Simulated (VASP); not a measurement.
PdGe6 at 2 levels of theory: results, times and hardware

The system is a crystal of composition PdGe6. A run at the r²SCAN level (7 atoms, 8×8×4 k mesh) needed 11 min in VASP, with 1 MPI rank on an Intel Xeon.

Cell: 7 atoms, space group P4/mmm, edges of 3.990, 3.990 and 8.696 Å, angles of 90°, 19.77 Å³ per atom. Single points with forces and stress, run with VASP 6.6.1. Settings: an 8×8×4 k mesh; no spin polarisation.

Method  Basis                   Gap (eV)  Pressure (GPa)  Largest force (eV/Å)  Wall time  Hardware
PBE     PAW (Ge_d, Pd), 520 eV  none      0.0             0.007                 3.6 min    1 MPI rank, Intel Xeon 6975P-C (Granite Rapids)
r²SCAN  PAW (Ge_d, Pd), 550 eV  none      −2.8            0.022                 11 min     1 MPI rank, Intel Xeon

No cost ratio is given, since the runs differ in hardware and settings. The time of r²SCAN includes a first step with PBE, which took 2.9 min.

Each step of the r²SCAN run was launched with:
    mpirun -np 1 vasp_std > vasp.out

Times are wall-clock times, each measured once on a shared host, where other jobs can slow it. The results hold for the settings shown, and need not be converged.
